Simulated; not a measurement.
# C11H14N4: results and run times by method

C11H14N4 has 29 atoms, and is taken here as neutral and with spin multiplicity 3, which need not be its ground state. A run at the PBE0-D4/def2-SVP level (280 basis functions) needed 28 s, on 4 threads of an Arm Neoverse V1. Every run below took under a minute.

Neighbour distances: C–N 1.18 to 1.54 Å, C–C 1.37 to 1.53 Å, C–H 1.10 to 1.11 Å. Single points, computed with an electronic-structure code. Settings: def2-SVP (280 functions); unrestricted; no search from other starts. Each one ran with 4 threads of an Arm Neoverse V1.

| Method | Energy (hartree) | Wall time | Notes |
| --- | --- | --- | --- |
| PBE-D4 | −645.19435 | 14 s | started from an earlier run |
| PBE0-D4 | −645.22929 | 28 s |  |

No cost ratio is given, since the runs differ in settings.

The PBE0-D4 run was launched with `dft run in.yaml --threads 4 --pin off --events-out ev --progress --plain --max-ram 6963MiB`.

Times are wall-clock times, each measured once on a shared host, where other jobs can slow it. The times of the program are those of a development build of December 2026. Results belong to these settings; their convergence is not shown here.
